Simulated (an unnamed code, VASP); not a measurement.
# Li4GeN2 at 2 levels of theory: results, times and hardware

The system is a crystal of composition Li4GeN2. A run at the r²SCAN level (7 atoms, 10×10×10 k mesh) finished in 15 min in VASP, with 4 MPI ranks on an AMD EPYC 9R45 (Zen 5).

Starting cell: 7 atoms, space group R-3m, edges of 7.203 Å, angles of 34.2°, 15.08 Å³ per atom. Relaxation of cell and atoms, computed with the unnamed code. Settings: plane waves to 420 eV with PAW; a 3×3×3 k mesh; no spin polarisation. PBE result: relaxed volume 10.34 Å³/atom, gap 0.38 eV.

Another cell: 7 atoms, space group R-3m, edges of 6.840 Å, angles of 30.2°, 10.25 Å³ per atom. Single point with forces and stress, computed with VASP 6.6.1. Settings: plane waves to 520 eV with PAW (Ge_d, Li_sv, N); a 10×10×10 k mesh; no spin polarisation. r²SCAN took 15 min with 4 MPI ranks on an AMD EPYC 9R45 (Zen 5). Result: no gap, largest force 0.158 eV/Å.

The r²SCAN run was launched with `mpirun -np 4 vasp_std > vasp.out`.

Times are wall-clock times, each measured once on a shared host, where other jobs can slow it. Gaps are read on the k mesh, which can miss the band edges. The results hold for the settings shown, and need not be converged.
